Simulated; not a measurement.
# How long does r²SCAN take for CH6LiSi2?

CH6LiSi2 (SMILES [Li][CH]([SiH2+])[SiH3]) has 10 atoms, and is taken here with a charge of +1 and with spin multiplicity 1. A run at the r²SCAN-D4/def2-SVP level (89 basis functions) took 1.9 s, on 2 threads of an Arm Neoverse V1.

Neighbour distances: Si–C 1.80 to 1.93 Å, Li–C 2.10 Å, Si–H 1.46 to 1.48 Å, C–H 1.10 Å. Single points, run with an electronic-structure code. Each run used 2 threads of an Arm Neoverse V1.
- r²SCAN-D4 (def2-SVP, 89 functions; no search from other starts): 1.9 s; energy −627.65831 hartree
- HF (STO-3G, 34 functions): 0.14 s; energy −619.26000 hartree

No ratio is drawn from the two times, since the runs differ in settings.

The r²SCAN-D4/def2-SVP run was launched with `dft run input.yaml --threads 2 --pin off --max-ram 4350MiB --events-out events.jsonl --progress --plain --runs-dir runs`.

Each time is the wall time of a single run on a shared host, where other jobs can slow it. The times of the program are those of a development build of December 2026. Unless noted, its times include a search for a lower state from other starts. The results hold for the settings shown, and need not be converged.
